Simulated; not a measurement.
# B2H4SO: results and run times by method

B2H4SO has 8 atoms, and is taken here with a charge of −1 and with spin multiplicity 2. A run at the ωB97X-V/def2-TZVPP level (191 basis functions) finished in 16 s, on 2 threads of an Arm Neoverse V2. Every run below took under a minute.

Neighbour distances include: B–S 1.77 Å, B–O 1.36 Å, B–B 1.69 Å, S–H 1.35 Å. Single point, run with an electronic-structure code. Settings: def2-mTZVP (96 functions); unrestricted. RPBE-D4 took 5.5 s on 2 threads of an Arm Neoverse V2. Result: energy −525.58151 hartree.

Another geometry was used too. Neighbour distances include: B–S 1.98 Å, B–O 1.52 Å, B–B 1.89 Å, S–H 1.51 Å. The geometry need not be a minimum. Single point, computed with an electronic-structure code. Settings: def2-TZVPP (191 functions); unrestricted. ωB97X-V took 16 s on 2 threads of an Arm Neoverse V2. Result: energy −525.45792 hartree.

The ωB97X-V/def2-TZVPP run was launched with `dft run in.yaml --threads 2 --pin off --events-out ev --progress --plain --max-ram 4352MiB`.

Times are wall-clock times, each measured once on a shared host, where other jobs can slow it. The times of the program are those of a development build of December 2026. Unless noted, its times include a search for a lower state from other starts. The results hold for the settings shown, and need not be converged.
